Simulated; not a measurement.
# AgHCl: results and run times by method

AgHCl (SMILES Cl.[Ag+]) has 3 atoms, and is taken here with a charge of +1 and with spin multiplicity 1. A run at the CCSD(T)/def2-TZVPPD level (124 basis functions) needed 4.8 s, on 2 threads of an AMD EPYC 7R13 (Zen 3). Every run below took under ten seconds.

Neighbour distances: Cl–H 1.29 Å. No bond of normal length joins Ag and HCl, which come within 3.11 Å. Single points, run with an electronic-structure code. Settings: def2-TZVPPD (124 functions); core potential. Each run used 2 threads of an AMD EPYC 7R13 (Zen 3).
- PBE-D4: 0.75 s; energy −607.34723 hartree
- r²SCAN-D4: 1.6 s; energy −607.54081 hartree
- B3LYP-D4: 1.1 s; energy −607.60132 hartree
- PBE0-D4: 1.1 s; energy −607.37534 hartree, HOMO–LUMO gap 5.20 eV
- ωB97M-V: 3.2 s; energy −607.44441 hartree
- CCSD(T) (5 frozen orbitals): 4.8 s; energy −606.84153 hartree, correlation energy −0.84317 hartree

With matching settings and hardware, ωB97M-V took about 2.0 times as long as r²SCAN-D4, and CCSD(T) about 3.0 times.

The CCSD(T) run was launched with `dft run in.yaml --threads 2 --pin off --events-out ev --progress --plain --max-ram 5222MiB`.

Times are wall-clock times, each measured once on a host shared with other jobs, which makes it rough. The times of the program are those of a development build of December 2026. Unless noted, its times include a search for a lower state from other starts. The results hold for the settings shown, and need not be converged.
